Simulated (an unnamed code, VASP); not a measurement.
# How long does HSE06 take for YPb3?

The system is a crystal of composition YPb3. A run at the HSE06 level (4 atoms, 2×2×2 k mesh) finished in 3.2 min in VASP, with 1 MPI rank on an Intel Xeon Platinum 8488C (Sapphire Rapids).

Starting cell: 4 atoms, space group Pm-3m, edges of 4.823 Å, angles of 90°, 28.05 Å³ per atom. Relaxations of cell and atoms, run with the unnamed code. Further output: fields on a grid. Settings: a 10×10×10 k mesh; no spin polarisation.
- PBE (plane waves to 420 eV with PAW): relaxed volume 29.39 Å³/atom, no gap
- PBEsol (plane waves to 420 eV with PAW): relaxed volume 27.77 Å³/atom, no gap
- r²SCAN (plane waves to 500 eV with PAW): relaxed volume 28.72 Å³/atom, no gap

No ratio to PBE is drawn for r²SCAN, since the runs differ in hardware and settings.

Another cell: 4 atoms, space group Pm-3m, edges of 4.846 Å, angles of 90°, 28.45 Å³ per atom. Single point with fields on a grid, run with VASP 6.6.1. Settings: plane waves to 400 eV with PAW (Pb_d, Y_sv); a 2×2×2 k mesh; no spin polarisation. HSE06 took 3.2 min with 1 MPI rank on an Intel Xeon Platinum 8488C (Sapphire Rapids). Result: no gap, pressure 1.6 GPa.

The time of HSE06 includes a first step with PBE, which took 8.4 s. A busy host probably lengthened the run of HSE06.

Each step of the HSE06 run was launched with `mpirun -np 1 vasp_std > vasp.out`.

Each time is the wall time of a single run on a host shared with other jobs, which makes it rough. The unnamed code was a development build of December 2026. The 2×2×2 mesh is coarse, and a denser one would cost more. Results belong to these settings; their convergence is not shown here.
